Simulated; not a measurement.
# How long does CCSD(T) take for C2H7FO2Si2?

C2H7FO2Si2 (SMILES FCC1O[SiH2]O[SiH2]1) has 14 atoms, and is taken here as neutral and with spin multiplicity 1. A run at the CCSD(T)/def2-SVP level (141 basis functions) took 22 s, on 4 threads of an Arm Neoverse V2.

Neighbour distances include: Si–O 1.68 Å, Si–C 1.95 Å, C–F 1.39 Å, C–O 1.44 Å. Single points, run with an electronic-structure code. Each run used 4 threads of an Arm Neoverse V2.

| Method | Basis | Energy (hartree) | Correlation energy (hartree) | Wall time | Notes |
| --- | --- | --- | --- | --- | --- |
| MP2 | def2-TZVPP (337 functions) | −908.41584 | −1.28677 | 7.8 s | 15 frozen orbitals |
| CCSD(T) | def2-SVP (141 functions) | −907.60362 | −1.09374 | 22 s | 15 frozen orbitals |

No cost ratio is given, since the runs differ in settings.

Another geometry was used too. Neighbour distances include: Si–O 1.63 to 1.65 Å, Si–C 1.94 Å, C–F 1.37 Å, C–O 1.42 Å. Single point, computed with an electronic-structure code. Settings: def2-SVP (141 functions); no search from other starts. r²SCAN-D4 took 1.9 s on 4 threads of an Arm Neoverse V2. Result: energy −909.13737 hartree.

The CCSD(T)/def2-SVP run was launched with `dft run input.yaml --threads 4 --pin off --max-ram 7830MiB --events-out events.jsonl --progress --plain --runs-dir runs`.

Times are wall-clock times, each measured once on a shared host, where other jobs can slow it. The program was a development build of December 2026, and later builds may differ in speed. Unless noted, its times include a search for a lower state from other starts. The results hold for the settings shown, and need not be converged.
